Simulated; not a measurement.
# CaSi11HO24 at 4 levels of theory: results, times and hardware

The system is a supercell of composition CaSi11HO24 with a charge of −1 per cell. A run at the HSE06 level (37 atoms, 1×1×1 shifted k mesh) finished in 13 s, on 8 threads of an Intel Xeon 6975P-C (Granite Rapids), building on an earlier run. Every run below took under a minute.

Cell: 37 atoms, edges of 7.454, 7.454 and 10.042 Å, angles of 70.3°, 70.3° and 71.4°, 13.00 Å³ per atom. Single points with forces, run with an electronic-structure code. Settings: a 1×1×1 shifted k mesh; no spin polarisation. Each one ran with 8 threads of an Intel Xeon 6975P-C (Granite Rapids).
- LDA (plane waves to 420 eV with PAW (an earlier set)): 2.1 s; gap 4.57 eV, largest force 0.576 eV/Å
- PBE (plane waves to 550 eV with PAW (an earlier set)): 2.8 s; gap 4.77 eV, largest force 0.036 eV/Å
- r²SCAN (plane waves to 500 eV with PAW (an earlier set)): 3.1 s; gap 5.34 eV, largest force 0.537 eV/Å
- HSE06 (plane waves to 420 eV with PAW (an earlier set); started from an earlier run; also populations and analysis of states): 13 s; gap 6.50 eV, largest force 0.701 eV/Å

No ratio to PBE is drawn for r²SCAN or HSE06, since the runs differ in settings. The gap is 1.93 eV wider with HSE06 than with LDA.

The HSE06 run was launched with `dft run input.yaml --threads 8 --pin off --max-ram 19783MiB --backend cpu --events-out ev --progress --plain --runs-dir out`.

Each time is the wall time of a single run on a shared host, where other jobs can slow it. The times of the program are those of a development build of December 2026. Gaps lie between the cell's highest filled and lowest empty level on the k mesh. The 1×1×1 mesh is coarse, and a denser one would cost more. Results belong to these settings; their convergence is not shown here.
